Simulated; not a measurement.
# C2H12Si3 at 4 levels of theory: results, times and hardware

C2H12Si3 (SMILES C[SiH2]C([SiH3])[SiH3]) has 17 atoms, and is taken here as neutral and with spin multiplicity 1. A run at the MP2/def2-TZVPP level (356 basis functions) took 13 s, on 2 threads of an Intel Xeon Platinum 8488C (Sapphire Rapids). Every run below took under a minute.

Neighbour distances: Si–C 1.89 to 1.90 Å, Si–H 1.49 Å, C–H 1.10 Å. Single points, computed with an electronic-structure code. Each run used 2 threads of an Intel Xeon Platinum 8488C (Sapphire Rapids).
- PBE0 (def2-SVPD, 208 functions; also forces): 7.5 s; energy −951.12047 hartree, HOMO–LUMO gap 8.65 eV, dipole 1.29 D
- MP2 (def2-TZVPP, 356 functions; 17 frozen orbitals): 13 s; energy −950.34656 hartree, correlation energy −0.74444 hartree
- CCSD(T) (def2-SVP, 142 functions; 17 frozen orbitals): 18 s; energy −949.91446 hartree, correlation energy −0.70849 hartree

No ratio to PBE0/def2-SVPD is drawn for MP2/def2-TZVPP or CCSD(T)/def2-SVP, since the runs differ in settings.

Another geometry was used too. Neighbour distances: Si–C 1.89 to 1.91 Å, Si–H 1.47 Å, C–H 1.09 Å. Single point, run with an electronic-structure code. Settings: def2-SVP (142 functions); no search from other starts. r²SCAN-D4 took 2.2 s on 2 threads of an Intel Xeon Platinum 8488C (Sapphire Rapids). Result: energy −951.45264 hartree.

The MP2/def2-TZVPP run was launched with `dft run input.yaml --threads 2 --pin off --max-ram 4350MiB --events-out events.jsonl --progress --plain --runs-dir runs`.

Each time is the wall time of a single run on a shared host, where other jobs can slow it. The times of the program are those of a development build of December 2026. Unless noted, its times include a search for a lower state from other starts. The results hold for the settings shown, and need not be converged.
